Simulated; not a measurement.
# CH9AlSi2: results and run times by method

CH9AlSi2 has 13 atoms, and is taken here with a charge of −1 and with spin multiplicity 2. A run at the LC-ωPBE/pcseg-2 level (258 basis functions) needed 5.0 s, on 4 threads of an Arm Neoverse V1.

Neighbour distances include: Si–Si 2.37 Å, Al–Si 2.51 Å, Al–C 2.05 Å, Si–H 1.08 to 1.60 Å. No bond of normal length joins CH7AlSi2, H and H, which come within 1.45 Å. The geometry need not be a minimum. Single point, computed with an electronic-structure code. Settings: pcseg-2 (258 functions); unrestricted; no search from other starts. LC-ωPBE took 5.0 s on 4 threads of an Arm Neoverse V1. Result: energy −863.69467 hartree.

Another geometry was used too. Neighbour distances include: Si–Si 2.15 Å, Al–Si 2.26 Å, Al–C 1.80 Å, Si–H 1.37 to 1.38 Å. The geometry need not be a minimum. Single point with forces, run with an electronic-structure code. Settings: def2-SVPD (164 functions); unrestricted. BLYP-D3(BJ) took 8.5 s on 4 threads of an Arm Neoverse V1. Result: energy −864.50726 hartree.

The LC-ωPBE/pcseg-2 run was launched with `dft run in.yaml --threads 4 --pin off --events-out ev --progress --plain --max-ram 10444MiB`.

Times are wall-clock times, each measured once on a host shared with other jobs, which makes it rough. The program was a development build of December 2026, and later builds may differ in speed. Unless noted, its times include a search for a lower state from other starts. Results belong to these settings; their convergence is not shown here.
